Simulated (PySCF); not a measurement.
What PBE and B3LYP cost for GaAlH3Cl3

GaAlH3Cl3 (SMILES [Cl][AlH-]1[Cl+][GaH2-][Cl+]1) has 8 atoms, and is taken here as neutral and with spin multiplicity 1. An NMR calculation at the B3LYP/pcSseg-2 level (277 basis functions) took 46 s in PySCF, on 1 thread of an Arm Neoverse V1. Every run below took under five minutes.

Neighbour distances: Ga–Cl 2.39 to 2.40 Å, Al–Cl 2.10 to 2.28 Å, Ga–H 1.55 Å, Al–H 1.57 Å. NMR calculations, run with PySCF 2.14.0 (with in-house routines). Settings: pcSseg-2 (277 functions); density fitting. Each run used 1 thread of an Arm Neoverse V1.

Method   Mean H shielding (ppm)  HOMO–LUMO gap (eV)  Wall time
LDA      24.96                   5.45                39 s
PBE      25.74                   5.65                45 s
B3LYP    26.17                   7.28                46 s
PBE0     26.04                   7.76                44 s
ωB97X-D  26.23                   11.29               65 s

At the same numerical settings on the same kind of machine, PBE0 took about as long as PBE.

Each time is the wall time of a single run on a shared host, where other jobs can slow it. The results hold for the settings shown, and need not be converged.
